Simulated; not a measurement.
# The cost of calculations on Ge7Si

The system is a periodic cell of composition Ge7Si. A run at the HSE06 level (64 atoms, 1×1×1 k mesh) took 47 s, on one NVIDIA GB300 GPU and 8 threads of an Arm Neoverse V2. Every run below took under a minute.

Cell: 64 atoms, space group P1, edges of 11.283 Å, angles of 90°, 22.44 Å³ per atom. Single point with forces, populations and analysis of states, run with an electronic-structure code. Settings: plane waves to 420 eV with PAW; a 1×1×1 k mesh; no spin polarisation. HSE06 took 47 s on one NVIDIA GB300 GPU and 8 threads of an Arm Neoverse V2. Result: gap 0.93 eV, largest force 0.028 eV/Å.

Starting cell: 64 atoms, space group P1, edges of 11.293 Å, angles of 90°, 22.50 Å³ per atom. Relaxation of the atoms and part of the cell, run with an electronic-structure code. Further output: populations. Settings: plane waves to 420 eV with PAW; a 1×1×1 shifted k mesh; no spin polarisation. PBEsol took 9.4 s on one NVIDIA GB300 GPU and 8 threads of an Arm Neoverse V2. Result: relaxed volume 22.44 Å³/atom, gap 1.41 eV.

The HSE06 run was launched with `dft run in.yaml --threads 8 --pin off --max-ram 76000MiB --runs-dir r --events-out ev --progress --plain --backend cuda --devices 0,`.

Times are wall-clock times, each measured once on a host shared with other jobs, which makes it rough. Other jobs may have used the GPU too. The times of the program are those of a development build of December 2026. Gaps are read on the k mesh, which can miss the band edges. Results belong to these settings; their convergence is not shown here.
